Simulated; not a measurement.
# CH4BInO at 2 levels of theory: results, times and hardware

CH4BInO has 8 atoms, and is taken here with a charge of +1 and with spin multiplicity 2. A run at the B3LYP/def2-TZVPP level (199 basis functions) took 20 s, on 2 threads of an Arm Neoverse V2. Every run below took under a minute.

Neighbour distances include: In–O 2.10 Å, In–C 2.14 Å, In–B 2.53 Å, B–O 1.34 Å. Single points with forces, run with an electronic-structure code. Settings: unrestricted; core potential. Each one ran with 2 threads of an Arm Neoverse V2.
- HF (def2-SVP, 88 functions): 3.5 s; energy −328.55742 hartree
- B3LYP (def2-TZVPP, 199 functions; density fitting): 20 s; energy −330.54084 hartree

No ratio is drawn from the two times, since the runs differ in settings.

The B3LYP/def2-TZVPP run was launched with `dft run in.yaml --threads 2 --pin off --events-out ev --progress --plain --max-ram 4352MiB`.

Each time is the wall time of a single run on a shared host, where other jobs can slow it. The program was a development build of December 2026, and later builds may differ in speed. Unless noted, its times include a search for a lower state from other starts. The results hold for the settings shown, and need not be converged.
